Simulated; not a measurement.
# Ta36N59H at 3 levels of theory: results, times and hardware

The system is a supercell of composition Ta36N59H. A run at the HSE06 level (96 atoms, 1×1×1 k mesh) finished in 37 s, on one NVIDIA H100 GPU and 4 threads of an AMD EPYC 7R13 (Zen 3), building on an earlier run.

Cell: 96 atoms, edges of 11.632, 10.924 and 10.235 Å, angles of 90°, 90° and 110.8°, 12.67 Å³ per atom. Single points with forces, run with an electronic-structure code. Settings: no spin polarisation. Each one ran with one NVIDIA H100 GPU and 4 threads of an AMD EPYC 7R13 (Zen 3).

| Method | Basis | k mesh | Gap (eV) | Largest force (eV/Å) | Wall time | Notes |
| --- | --- | --- | --- | --- | --- | --- |
| PBEsol | PAW (an earlier set), 420 eV | 2×2×2 shifted | 0.07 | 0.432 | 17 s | started from an earlier run; also populations and analysis of states |
| r²SCAN | PAW (an earlier set), 500 eV | 1×1×1 | 0.32 | 0.356 | 12 s |  |
| HSE06 | PAW (an earlier set), 420 eV | 1×1×1 | 0.54 | 0.573 | 37 s | started from an earlier run; also populations and analysis of states |

No ratio to PBEsol is drawn for r²SCAN or HSE06, since the runs differ in settings. At one k point in this cell, the results of HSE06 may be off.

Each time is the wall time of a single run on a shared host, where other jobs can slow it. Other jobs may have used the GPU too. The times of the program are those of a development build of December 2026. Gaps lie between the cell's highest filled and lowest empty level on the k mesh. The results hold for the settings shown, and need not be converged.
